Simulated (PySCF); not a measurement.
# The cost of calculations on C3H2NO

C3H2NO has 7 atoms, and is taken here with a charge of +1 and with spin multiplicity 3, which need not be its ground state. A run at the PBE0-D3(BJ)/def2-TZVP level (167 basis functions) took 8.7 s in PySCF, on 1 thread of an Arm Neoverse V2.

Neighbour distances: C–O 1.29 to 1.37 Å, C–N 1.32 Å, C–C 1.45 Å, C–H 1.09 Å. Single points, run with PySCF 2.14.0 (with in-house routines). Settings: def2-TZVP (167 functions); unrestricted; density fitting. Hardware for each run: 1 thread of an Arm Neoverse V2.
- OPBE: 13 s; energy −245.01825 hartree
- PBE0-D3(BJ): 8.7 s; energy −244.84739 hartree

On like hardware and at like settings, PBE0-D3(BJ) took about 0.65 times as long as OPBE. A ratio under one can come from fewer iterations or a quieter host.

Each time is the wall time of a single run on a host shared with other jobs, which makes it rough. The results hold for the settings shown, and need not be converged.
